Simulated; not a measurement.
# What PBE and CCSD(T) cost for C2H4F

C2H4F has 7 atoms, and is taken here with a charge of −1 and with spin multiplicity 1. A run at the CCSD(T)/def2-TZVPPD level (182 basis functions) finished in 53 s, on 2 threads of an Arm Neoverse V1. Every run below took under a minute.

Neighbour distances: C–C 1.22 Å, C–H 1.07 Å, H–H 0.75 Å. No bond of normal length joins C2H, F, H2 and H, which come within 1.11 Å. Single points, computed with an electronic-structure code. Settings: def2-TZVPPD (182 functions). Hardware for each run: 2 threads of an Arm Neoverse V1.

| Method | Energy (hartree) | Correlation energy (hartree) | HOMO–LUMO gap (eV) | Wall time | Notes |
| --- | --- | --- | --- | --- | --- |
| PBE-D4 | −178.26883 | – | – | 1.8 s |  |
| r²SCAN-D4 | −178.37342 | – | – | 3.0 s |  |
| B3LYP-D4 | −178.48788 | – | – | 3.0 s |  |
| PBE0-D4 | −178.26762 | – | 6.72 | 2.8 s |  |
| ωB97M-V | −178.39750 | – | – | 7.5 s |  |
| CCSD(T) | −178.14928 | −0.67619 | – | 53 s | 3 frozen orbitals |

At the same numerical settings on the same kind of machine, r²SCAN-D4 took about 1.7 times as long as PBE-D4, ωB97M-V about 4.3 times and CCSD(T) about 30 times.

The CCSD(T) run was launched with `dft run in.yaml --threads 2 --pin off --events-out ev --progress --plain --max-ram 4352MiB`.

Times are wall-clock times, each measured once on a shared host, where other jobs can slow it. The times of the program are those of a development build of December 2026. Unless noted, its times include a search for a lower state from other starts. Results belong to these settings; their convergence is not shown here.
